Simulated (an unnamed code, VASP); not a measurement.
# What PBE and HSE06 cost for Rh

The system is a crystal of composition Rh. A relaxation of cell and atoms at the HSE06 level (2 atoms, 6×6×3 k mesh) took 42 s in the unnamed code, on one NVIDIA H100 GPU and 2 threads of an AMD EPYC 7R13 (Zen 3).

Starting cell: 2 atoms, space group P6_3/mmc, edges of 2.731, 2.731 and 4.428 Å, angles of 90°, 90° and 120°, 14.30 Å³ per atom. Relaxations of cell and atoms, run with the unnamed code. Settings: no spin polarisation.

| Method | Basis | k mesh | Relaxed volume (Å³/atom) | Gap (eV) | Wall time | Hardware | Notes |
| --- | --- | --- | --- | --- | --- | --- | --- |
| PBE | PAW, 420 eV | 12×12×8 | 14.10 | none | 8.0 s | 2 threads, Arm Neoverse V1 | also fields on a grid |
| r²SCAN | PAW, 500 eV | 12×12×4 | 13.73 | none | 31 s | 1 thread, Intel Xeon Platinum 8375C (Ice Lake) |  |
| HSE06 | PAW, 420 eV | 6×6×3 | 13.53 | none | 42 s | 1 × NVIDIA H100 + 2 threads, AMD EPYC 7R13 (Zen 3) |  |
| PBE0 | PAW, 420 eV | 6×6×3 | 13.51 | none | 25 s | 1 × NVIDIA H100 + 2 threads, AMD EPYC 7R13 (Zen 3) |  |

No ratio to PBE is drawn for r²SCAN, HSE06 or PBE0, since the runs differ in hardware and settings.

The cell is the same as at the start above. Single points with forces and stress, run with VASP 6.6.1. Settings: plane waves to 520 eV with PAW (Rh_pv); a 6×6×4 k mesh; no spin polarisation.

| Method | Gap (eV) | Pressure (GPa) |
| --- | --- | --- |
| PBE | none | −3.4 |
| r²SCAN | none | −8.5 |
| PBE0 | none | −14.6 |

Each step of the PBE0 (VASP) run was launched with `mpirun -np 1 vasp_std > vasp.out`.

Each time is the wall time of a single run on a host shared with other jobs, which makes it rough. Other jobs may have used the GPU too. The times of the unnamed code are those of a development build of December 2026. The 6×6×3 mesh is coarse, and a denser one would cost more. The results hold for the settings shown, and need not be converged.
